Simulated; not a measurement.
# How long does r²SCAN take for SnSiNH6F?

SnSiNH6F has 10 atoms, and is taken here as neutral and with spin multiplicity 1. A run at the r²SCAN-D4/def2-SVP level (102 basis functions) finished in 1.3 s, on 2 threads of an Intel Xeon Platinum 8375C (Ice Lake). Every run below took under ten seconds.

Neighbour distances include: Sn–N 2.03 Å, Si–F 1.61 Å, Sn–H 1.85 Å, Si–H 1.45 to 1.46 Å. No bond of normal length joins SiH3F and SnNH3, which come within 3.19 Å. Single points, run with an electronic-structure code. Each run used 2 threads of an Intel Xeon Platinum 8375C (Ice Lake).

| Method | Basis | Energy (hartree) | HOMO–LUMO gap (eV) | Wall time | Notes |
| --- | --- | --- | --- | --- | --- |
| r²SCAN-D4 | def2-SVP (102 functions) | −661.77763 | 3.23 | 1.3 s | no search from other starts; core potential |
| HF | STO-3G (52 functions) | −6404.12129 | – | 0.42 s |  |

No ratio is drawn from the two times, since the runs differ in settings.

The r²SCAN-D4/def2-SVP run was launched with `dft run input.yaml --threads 2 --pin off --max-ram 4350MiB --events-out events.jsonl --progress --plain --runs-dir runs`.

Each time is the wall time of a single run on a host shared with other jobs, which makes it rough. The program was a development build of December 2026, and later builds may differ in speed. Unless noted, its times include a search for a lower state from other starts. The results hold for the settings shown, and need not be converged.
